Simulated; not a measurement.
# C2HBrClF at 8 levels of theory: results, times and hardware

C2HBrClF (SMILES FC(Br)=CCl) has 6 atoms, and is taken here as neutral and with spin multiplicity 1. A run at the CCSD(T)/def2-TZVPP level (197 basis functions) took 34 s, on 4 threads of an Intel Xeon Platinum 8488C (Sapphire Rapids).

Neighbour distances include: C–Br 1.86 Å, C–Cl 1.70 Å, C–F 1.32 Å, C–C 1.32 Å. Single points, computed with an electronic-structure code. Each run used 4 threads of an Intel Xeon Platinum 8488C (Sapphire Rapids).

| Method | Basis | Energy (hartree) | Correlation energy (hartree) | HOMO–LUMO gap (eV) | Dipole (D) | Wall time | Notes |
| --- | --- | --- | --- | --- | --- | --- | --- |
| PBE-D4 | def2-TZVPP (197 functions) | −3210.30882 | – | 4.75 | 0.51 | 0.95 s | also forces |
| r²SCAN-D4 | def2-TZVPP (197 functions) | −3210.93282 | – | 5.15 | 0.57 | 1.6 s | also forces |
| B3LYP-D4 | def2-TZVPP (197 functions) | −3211.11202 | – | 6.44 | 0.52 | 2.0 s | also forces |
| PBE0-D4 | def2-TZVPP (197 functions) | −3210.43190 | – | 6.89 | – | 1.4 s |  |
| ωB97X-V | def2-TZVPP (197 functions) | −3210.69972 | – | 11.40 | – | 2.8 s |  |
| B2PLYP | def2-TZVPP (197 functions) | −3210.42808 | – | – | – | 2.2 s | 17 frozen orbitals |
| MP2 | def2-QZVPP (360 functions) | −3209.18671 | −1.40830 | – | – | 11 s | 17 frozen orbitals |
| CCSD(T) | def2-TZVPP (197 functions) | −3208.80339 | −1.09467 | – | – | 34 s | 17 frozen orbitals |

On like hardware and at like settings, B2PLYP/def2-TZVPP took about 1.6 times as long as PBE0-D4/def2-TZVPP, and CCSD(T)/def2-TZVPP about 25 times. No ratio to PBE0-D4/def2-TZVPP is drawn for MP2/def2-QZVPP, since the runs differ in settings.

The CCSD(T)/def2-TZVPP run was launched with `dft run in.yaml --threads 4 --pin off --events-out ev --progress --plain --max-ram 10444MiB`.

Times are wall-clock times, each measured once on a host shared with other jobs, which makes it rough. The program was a development build of December 2026, and later builds may differ in speed. Unless noted, its times include a search for a lower state from other starts. Results belong to these settings; their convergence is not shown here.
